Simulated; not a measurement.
# HfSi6: results and run times by method

HfSi6 has 7 atoms, and is taken here with a charge of +1 and with spin multiplicity 2. A run at the CCSD(T)/def2-SVP level (140 basis functions) took 64 s, on 4 threads of an Arm Neoverse V2, building on an earlier run. Every run below took under five minutes.

Neighbour distances: Hf–Si 2.51 to 2.60 Å, Si–Si 2.31 to 2.43 Å. Single points, run with an electronic-structure code. Settings: unrestricted; no search from other starts; core potential; started from an earlier run. Each run used 4 threads of an Arm Neoverse V2.

| Method | Basis | Energy (hartree) | Correlation energy (hartree) | Wall time | Notes |
| --- | --- | --- | --- | --- | --- |
| BLYP-D4 | def2-TZVP (262 functions) | −1784.69563 | – | 20 s |  |
| PBE-D4 | def2-TZVP (262 functions) | −1783.87683 | – | 20 s | also forces |
| B97M-V | def2-TZVP (262 functions) | −1784.25398 | – | 43 s |  |
| r²SCAN-D4 | def2-TZVP (262 functions) | −1784.54910 | – | 4.0 min |  |
| PBE0-D4 | def2-TZVP (262 functions) | −1783.93963 | – | 1.9 min |  |
| B2PLYP | def2-TZVP (262 functions) | −1783.80583 | – | 42 s | 30 frozen orbitals |
| MP2 | def2-TZVP (262 functions) | −1781.58340 | −0.91834 | 27 s | 30 frozen orbitals |
| CCSD(T) | def2-SVP (140 functions) | −1780.88352 | −0.84067 | 64 s | 30 frozen orbitals |

No ratio to PBE-D4/def2-TZVP is drawn for the higher levels, since the runs differ in settings. ⟨S²⟩ of the unrestricted determinant reaches 2.46, against 0.75 for a pure spin state. The T1 diagnostic reaches 0.054, so coupled cluster is less dependable here than usual.

The CCSD(T)/def2-SVP run was launched with `dft run in.yaml --threads 4 --pin off --events-out ev --progress --plain --max-ram 4787MiB`.

Each time is the wall time of a single run on a host shared with other jobs, which makes it rough. The times of the program are those of a development build of December 2026. Results belong to these settings; their convergence is not shown here.
